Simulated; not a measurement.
AlGeHClF2 at 2 levels of theory: results, times and hardware

AlGeHClF2 has 6 atoms, and is taken here as neutral and with spin multiplicity 2. A run at the CCSD(T)/def2-SVP level (101 basis functions) took 29 s, on 2 threads of an Intel Xeon Platinum 8259CL (Cascade Lake). Every run below took under a minute.

Neighbour distances include: Al–Ge 2.54 Å, Ge–F 2.14 Å, Al–Cl 2.09 Å, Al–F 1.66 to 1.76 Å. Single points, computed with an electronic-structure code. Settings: unrestricted. Hardware for each run: 2 threads of an Intel Xeon Platinum 8259CL (Cascade Lake).

Method   Basis                       Energy (hartree)  Correlation energy (hartree)  Wall time  Notes
MP2      def2-TZVPP (208 functions)  −2977.53213       −0.98449                      11 s       21 frozen orbitals
CCSD(T)  def2-SVP (101 functions)    −2976.58720       −0.80365                      29 s       21 frozen orbitals

No cost ratio is given, since the runs differ in settings.

The CCSD(T)/def2-SVP run was launched with:
    dft run input.yaml --threads 2 --pin off --max-ram 4350MiB --events-out events.jsonl --progress --plain --runs-dir runs

Times are wall-clock times, each measured once on a host shared with other jobs, which makes it rough. The program was a development build of December 2026, and later builds may differ in speed. Unless noted, its times include a search for a lower state from other starts. Results belong to these settings; their convergence is not shown here.
